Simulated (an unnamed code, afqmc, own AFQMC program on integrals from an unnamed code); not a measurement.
Ge2Si3H10: results and run times by method

Ge2Si3H10 has 15 atoms, and is taken here with a charge of +1 and with spin multiplicity 2. A run at the MP2/def2-QZVPP level (688 basis functions) took 44 s in the unnamed code, on one NVIDIA H100 GPU and 1 thread of an AMD EPYC 7R13 (Zen 3).

Neighbour distances: Ge–Si 2.40 Å, Si–Si 2.35 Å, Ge–H 1.54 Å, Si–H 1.50 Å. The geometry need not be a minimum. Single points, run with the unnamed code. Settings: unrestricted. Each run used one NVIDIA H100 GPU and 1 thread of an AMD EPYC 7R13 (Zen 3).

Method   Basis                       Energy (hartree)  Correlation energy (hartree)  Wall time  Notes
PBE      def2-TZVP (267 functions)   −5027.12379       –                             26 s
r²SCAN   def2-TZVP (267 functions)   −5028.11758       –                             24 s
B3LYP    def2-TZVP (267 functions)   −5028.37061       –                             32 s
PBE0     def2-TZVP (267 functions)   −5027.31999       –                             26 s
ωB97M-V  def2-TZVP (267 functions)   −5027.87225       –                             53 s
B2PLYP   def2-TZVP (267 functions)   −5026.98996       –                             27 s       43 frozen orbitals
MP2      def2-QZVPP (688 functions)  −5023.81023       −0.62004                      44 s       43 frozen orbitals

No ratio to PBE/def2-TZVP is drawn for the higher levels, because of different settings or searches for a lower state.

The geometry is the same as above. Single point, computed with afqmc (an in-house AFQMC program). Settings: def2-SVP (168 functions); unrestricted; 29 correlated electrons; integrals made beforehand. AFQMC/CISD (phaseless, with the CISD trial state; statistical error 0.47 millihartree). Result: energy −5022.82957 hartree.

The MP2/def2-QZVPP run was launched with:
    dft run in.yaml --threads 1 --pin off --events-out ev --progress --plain --max-ram 24576MiB --backend cuda --devices 0, --max-vram 18GiB

Each time is the wall time of a single run on a shared host, where other jobs can slow it. Other jobs may have used the GPU too. The unnamed code was a development build of December 2026, and later builds may differ in speed. Unless noted, its times include a search for a lower state from other starts. Results belong to these settings; their convergence is not shown here.
